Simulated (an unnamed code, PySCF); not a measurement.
# C6H7Br at 4 levels of theory: results, times and hardware

C6H7Br (SMILES BrC1=CC=CCC1) has 14 atoms, and is taken here as neutral and with spin multiplicity 1. A run at the CCSD(T)/def2-SVP level (151 basis functions) finished in 89 s in the unnamed code, on 2 threads of an Arm Neoverse V2.

Neighbour distances: C–Br 1.90 Å, C–C 1.36 to 1.54 Å, C–H 1.10 to 1.12 Å. Single points, run with the unnamed code. Hardware for each run: 2 threads of an Arm Neoverse V2.
- MP2 (def2-TZVPP, 332 functions; 15 frozen orbitals): 23 s; energy −2804.99501 hartree, correlation energy −1.25010 hartree
- CCSD(T) (def2-SVP, 151 functions; 15 frozen orbitals): 89 s; energy −2804.30598 hartree, correlation energy −1.12691 hartree

No ratio is drawn from the two times, since the runs differ in settings.

Another geometry was used too. Neighbour distances: C–Br 1.91 Å, C–C 1.33 to 1.53 Å, C–H 1.08 to 1.10 Å. TDDFT calculation with polarisability, run with PySCF 2.14.0 (with in-house routines). Settings: def2-SVPD (217 functions); density fitting; PBE0 (6 singlets and 2 triplets). Result: lowest singlet excitation 4.51 eV, HOMO–LUMO gap 5.18 eV.

Neighbour distances: C–Br 1.91 Å, C–C 1.33 to 1.53 Å, C–H 1.08 to 1.10 Å. Single point, computed with the unnamed code. Settings: def2-SVP (151 functions); no search from other starts. r²SCAN-D4 took 2.1 s on 4 threads of an Arm Neoverse V2. Result: energy −2806.34779 hartree.

The CCSD(T)/def2-SVP run was launched with `dft run input.yaml --threads 2 --pin off --max-ram 5220MiB --events-out events.jsonl --progress --plain --runs-dir runs`.

Each time is the wall time of a single run on a shared host, where other jobs can slow it. The unnamed code was a development build of December 2026, and later builds may differ in speed. Unless noted, its times include a search for a lower state from other starts. The results hold for the settings shown, and need not be converged.
